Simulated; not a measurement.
How long does r²SCAN take for Si3H3OCl?

Si3H3OCl (SMILES Cl[SiH]1O[SiH]=[SiH]1) has 8 atoms, and is taken here as neutral and with spin multiplicity 1. A run at the r²SCAN-D4/def2-SVP level (101 basis functions) took 1.3 s, on 2 threads of an Intel Xeon 6975P-C (Granite Rapids). Every run below took under ten seconds.

Neighbour distances: Si–Cl 2.05 Å, Si–Si 2.34 to 2.37 Å, Si–O 1.61 to 1.71 Å, Si–H 1.47 to 1.52 Å. Single points, computed with an electronic-structure code. Each one ran with 2 threads of an Intel Xeon 6975P-C (Granite Rapids).

Method     Basis                     Energy (hartree)  HOMO–LUMO gap (eV)  Wall time  Notes
r²SCAN-D4  def2-SVP (101 functions)  −1405.10687       1.86                1.3 s      no search from other starts
HF         STO-3G (44 functions)     −1386.97351       –                   0.16 s

No ratio is drawn from the two times, since the runs differ in settings.

The r²SCAN-D4/def2-SVP run was launched with:
    dft run input.yaml --threads 2 --pin off --max-ram 4350MiB --events-out events.jsonl --progress --plain --runs-dir runs

Times are wall-clock times, each measured once on a shared host, where other jobs can slow it. The times of the program are those of a development build of December 2026. Unless noted, its times include a search for a lower state from other starts. Results belong to these settings; their convergence is not shown here.
